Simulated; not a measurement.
# Re3 at 8 levels of theory: results, times and hardware

Re3 has 3 atoms, and is taken here with a charge of +1 and with spin multiplicity 5, which need not be its ground state. A run at the RPA@PBE/def2-TZVP level (120 basis functions) finished in 7.0 s, on 4 threads of an Intel Xeon at 2.5 GHz, building on an earlier run. Every run below took under a minute.

Neighbour distances: Re–Re 2.26 Å. Single points, run with an electronic-structure code. Settings: def2-TZVP (120 functions); unrestricted; core potential; started from an earlier run. Hardware for each run: 4 threads of an Intel Xeon at 2.5 GHz.

| Method | Energy (hartree) | Correlation energy (hartree) | Wall time | Notes |
| --- | --- | --- | --- | --- |
| PBE-D4 | −234.65357 | – | 3.4 s | no search from other starts |
| revPBE-D4 | −234.75989 | – | 3.6 s | no search from other starts |
| r²SCAN-D4 | −234.60061 | – | 18 s | no search from other starts |
| B3LYP-D4 | −234.54261 | – | 6.0 s | no search from other starts |
| HSE06-D4 | −234.42922 | – | 13 s | no search from other starts |
| PBE0-D4 | −234.42658 | – | 19 s |  |
| B2PLYP | −234.03521 | – | 49 s | no frozen orbitals; no search from other starts |
| RPA@PBE | −233.67450 | −1.72209 | 7.0 s | no frozen orbitals; no search from other starts |

No ratio to PBE-D4 is drawn for the higher levels, because of different settings or a start from an earlier run. ⟨S²⟩ of the unrestricted determinant reaches 6.96, against 6.00 for a pure spin state.

The RPA@PBE run was launched with `dft run in.yaml --threads 4 --pin off --events-out ev --progress --plain --max-ram 3916MiB`.

Times are wall-clock times, each measured once on a host shared with other jobs, which makes it rough. The times of the program are those of a development build of December 2026. Unless noted, its times include a search for a lower state from other starts. The results hold for the settings shown, and need not be converged.
